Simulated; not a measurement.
# What PBEsol and r²SCAN cost for CrCl

The system is a crystal of composition CrCl. A relaxation of cell and atoms at the r²SCAN level (2 atoms, 14×14×14 k mesh) finished in 3.4 min, on 1 thread of an Arm Neoverse V1.

Starting cell: 2 atoms, space group F-43m, edges of 3.960 Å, angles of 60°, 21.96 Å³ per atom. Relaxation of cell and atoms, run with an electronic-structure code. Further output: populations. Settings: plane waves to 500 eV with PAW; a 14×14×14 k mesh; spin-polarised. r²SCAN took 3.4 min on 1 thread of an Arm Neoverse V1. Result: relaxed volume 25.12 Å³/atom, no gap, net moment 5.00 μB.

Starting cell: 2 atoms, space group F-43m, edges of 3.832 Å, angles of 60°, 19.89 Å³ per atom. Relaxation of cell and atoms, computed with an electronic-structure code. Further output: populations. Settings: plane waves to 420 eV with PAW; a 14×14×14 k mesh; spin-polarised. PBEsol took 2.1 min on 1 thread of an Arm Neoverse V2. Result: relaxed volume 23.88 Å³/atom, no gap, net moment 4.99 μB.

The r²SCAN run was launched with `dft run input.yaml --threads 1 --pin off --max-ram 2560MiB --backend cpu --events-out ev --progress --plain --runs-dir out`.

Times are wall-clock times, each measured once on a shared host, where other jobs can slow it. The times of the program are those of a development build of December 2026. With spin, its times can include a search for a lower state. Some runs may not have reached the lowest state. The results hold for the settings shown, and need not be converged.
